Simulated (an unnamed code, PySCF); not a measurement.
# How long does CCSD(T) take for C5H12O?

C5H12O (SMILES COC(C)(C)C) has 18 atoms, and is taken here as neutral and with spin multiplicity 1. A run at the CCSD(T)/def2-TZVPP level (354 basis functions) finished in 9.0 s in the unnamed code, on one NVIDIA H100 GPU and 2 threads of an AMD EPYC 7R13 (Zen 3). Every run below took under a minute.

Neighbour distances: C–O 1.40 to 1.43 Å, C–C 1.52 Å, C–H 1.09 to 1.10 Å. Single points, computed with the unnamed code. Each one ran with one NVIDIA H100 GPU and 2 threads of an AMD EPYC 7R13 (Zen 3).

| Method | Basis | Energy (hartree) | Correlation energy (hartree) | HOMO–LUMO gap (eV) | Dipole (D) | Wall time | Notes |
| --- | --- | --- | --- | --- | --- | --- | --- |
| BLYP-D4 | def2-TZVPP (354 functions) | −272.96818 | – | 5.91 | – | 2.3 s |  |
| revPBE-D4 | def2-TZVPP (354 functions) | −273.02984 | – | 6.03 | – | 2.2 s |  |
| B97M-V | def2-TZVPP (354 functions) | −273.06354 | – | 6.59 | – | 3.1 s |  |
| r²SCAN-D4 | def2-TZVPP (354 functions) | −272.91855 | – | 7.03 | 1.15 | 2.7 s | also forces |
| CAM-B3LYP-D4 | def2-TZVPP (354 functions) | −272.94951 | – | 10.57 | – | 3.0 s |  |
| HSE06-D4 | def2-TZVPP (354 functions) | −272.74461 | – | 7.58 | – | 2.6 s |  |
| PBE0-D4 | def2-TZVPP (354 functions) | −272.76178 | – | 8.36 | – | 2.1 s |  |
| PBE-QIDH | def2-TZVPP (354 functions) | −272.71805 | – | – | – | 2.6 s | 6 frozen orbitals |
| MP2 | def2-QZVPP (702 functions) | −272.49666 | −1.19948 | – | – | 6.0 s | 6 frozen orbitals |
| RPA@PBE | def2-TZVPP (354 functions) | −273.08846 | −1.86541 | – | – | 3.1 s | 6 frozen orbitals |
| CCSD(T) | def2-TZVPP (354 functions) | −272.51443 | −1.23020 | – | – | 9.0 s | 6 frozen orbitals |

No ratio to BLYP-D4/def2-TZVPP is drawn for the higher levels, because of different settings or a GPU on a shared host.

Another geometry was used too. Neighbour distances: C–O 1.39 to 1.42 Å, C–C 1.52 to 1.53 Å, C–H 1.10 to 1.11 Å. NMR calculations, run with PySCF 2.14.0 (with in-house routines). Settings: pcSseg-1 (162 functions); density fitting.

| Method | Mean C shielding (ppm) | Mean H shielding (ppm) | HOMO–LUMO gap (eV) | Hardware |
| --- | --- | --- | --- | --- |
| PBE | 138.3 | 29.49 | 6.15 | 1 thread, Arm Neoverse V1 |
| LC-ωPBE | 148.3 | 29.70 | 13.51 | 1 thread, Arm Neoverse N1 |

The CCSD(T)/def2-TZVPP run was launched with `dft run in.yaml --threads 2 --pin off --events-out ev --progress --plain --max-ram 22528MiB --backend cuda --devices 0, --max-vram 18GiB`.

Times are wall-clock times, each measured once on a host shared with other jobs, which makes it rough. Other jobs may have used the GPU too. The unnamed code was a development build of December 2026, and later builds may differ in speed. Unless noted, its times include a search for a lower state from other starts. The results hold for the settings shown, and need not be converged.
